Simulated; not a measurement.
B2F at 14 levels of theory: results, times and hardware

B2F has 3 atoms, and is taken here as neutral and with spin multiplicity 2. A run at the B2PLYP/def2-QZVPP level (171 basis functions) took 30 s, on 1 thread of an Intel Xeon Platinum 8581C (Emerald Rapids). Every run below took under five minutes.

Neighbour distances: B–F 1.28 Å, B–B 1.56 Å. Single points, computed with an electronic-structure code.

Method    Basis                       Energy (hartree)  Correlation energy (hartree)  Wall time  Hardware                                              Notes
BLYP      def2-QZVPP (171 functions)  −149.43113        –                             22 s       1 thread, Intel Xeon Platinum 8581C (Emerald Rapids)  unrestricted
PBE       def2-QZVPP (171 functions)  −149.27649        –                             20 s       1 thread, Intel Xeon Platinum 8581C (Emerald Rapids)  unrestricted
B97M-V    def2-QZVPP (171 functions)  −149.43520        –                             55 s       1 thread, Intel Xeon Platinum 8581C (Emerald Rapids)  unrestricted
r²SCAN    def2-QZVPP (171 functions)  −149.38408        –                             35 s       1 thread, Intel Xeon Platinum 8581C (Emerald Rapids)  unrestricted
HF        def2-TZVPP (93 functions)   −148.74336        –                             6.5 s      1 thread, AMD EPYC 7R13 (Zen 3)                       unrestricted
B3LYP     def2-QZVPP (171 functions)  −149.45769        –                             18 s       1 thread, Intel Xeon Platinum 8581C (Emerald Rapids)  unrestricted
PBE0      def2-QZVPP (171 functions)  −149.28248        –                             19 s       1 thread, Intel Xeon Platinum 8581C (Emerald Rapids)  unrestricted
ωB97M-V   def2-QZVPP (171 functions)  −149.39502        –                             49 s       1 thread, Intel Xeon Platinum 8581C (Emerald Rapids)  unrestricted
B2PLYP    def2-QZVPP (171 functions)  −149.35262        –                             30 s       1 thread, Intel Xeon Platinum 8581C (Emerald Rapids)  3 frozen orbitals; unrestricted
MP2       cc-pVDZ (42 functions)      −148.95339        −0.30254                      4.5 s      1 thread, Arm Neoverse N1                             3 frozen orbitals; restricted open-shell; also forces
RPA@PBE   cc-pVDZ (42 functions)      −149.14659        −0.48869                      22 s       1 thread, Arm Neoverse N1                             3 frozen orbitals; unrestricted
BCCD(T)   cc-pVDZ (42 functions)      −148.99558        −0.34473                      18 s       1 thread, Arm Neoverse N1                             3 frozen orbitals; restricted open-shell
CCSDT(Q)  cc-pVDZ (42 functions)      −148.99916        −0.34831                      4.8 min    1 thread, Arm Neoverse N1                             3 frozen orbitals; restricted open-shell

No ratio to PBE/def2-QZVPP is drawn for the higher levels, because of different hardware or settings or searches for a lower state. ⟨S²⟩ of the unrestricted determinant reaches 1.74, against 0.75 for a pure spin state. MP2/cc-pVDZ gives 88 % of the correlation energy of BCCD(T)/cc-pVDZ. The T1 diagnostic reaches 0.059, so coupled cluster is less dependable here than usual.

Another geometry was used too. Neighbour distances: B–F 1.30 Å, B–B 1.56 Å. The geometry need not be a minimum. Single points, computed with an electronic-structure code. Each one ran with 1 thread of an Arm Neoverse N1.

Method         Basis                   Energy (hartree)  Wall time  Notes
PBE            cc-pVDZ (42 functions)  −149.21187        15 s       unrestricted
MRCISD+Q(3,4)  STO-3G (15 functions)   −146.68608        1.1 s      restricted open-shell

No cost ratio is given, since the runs differ in settings. ⟨S²⟩ of the unrestricted determinant reaches 1.61, against 0.75 for a pure spin state.

The B2PLYP/def2-QZVPP run was launched with:
    dft run in.yaml --threads 1 --pin off --events-out ev --progress --plain --max-ram 2393MiB

Times are wall-clock times, each measured once on a shared host, where other jobs can slow it. The times of the program are those of a development build of December 2026. Unless noted, its times include a search for a lower state from other starts. Results belong to these settings; their convergence is not shown here.
